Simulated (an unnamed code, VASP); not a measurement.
# What HSE06 cost for In11AlSbAs11

The system is an interface cell of composition In11AlSbAs11. A run at the HSE06 level (24 atoms, 4×4×1 k mesh) needed 61 s in the unnamed code, on one NVIDIA GB300 GPU and 8 threads of an Arm Neoverse V2.

Cell: 24 atoms, edges of 4.354, 4.354 and 36.057 Å, angles of 90°. Single point with forces, populations and analysis of states, run with the unnamed code. Settings: plane waves to 420 eV with PAW; a 4×4×1 k mesh; no spin polarisation. HSE06 took 61 s on one NVIDIA GB300 GPU and 8 threads of an Arm Neoverse V2. Result: gap 0.43 eV, largest force 0.041 eV/Å.

The cell is the same as above. Single point with forces and stress, computed with VASP 6.6.1. Settings: plane waves to 400 eV with PAW (Al, As, In_d, Sb); a 6×6×1 k mesh; no spin polarisation; PBEsol with 1 MPI rank on an AMD EPYC (Zen 5). Result: gap 0.01 eV, largest force 0.036 eV/Å.

The HSE06 run was launched with `dft run in.yaml --threads 8 --pin off --max-ram 118750MiB --runs-dir r --events-out ev --progress --plain --backend cuda --devices 0,`.

Each time is the wall time of a single run on a shared host, where other jobs can slow it. Other jobs may have used the GPU too. The unnamed code was a development build of December 2026, and later builds may differ in speed. Gaps lie between the cell's highest filled and lowest empty level on the k mesh. The results hold for the settings shown, and need not be converged.
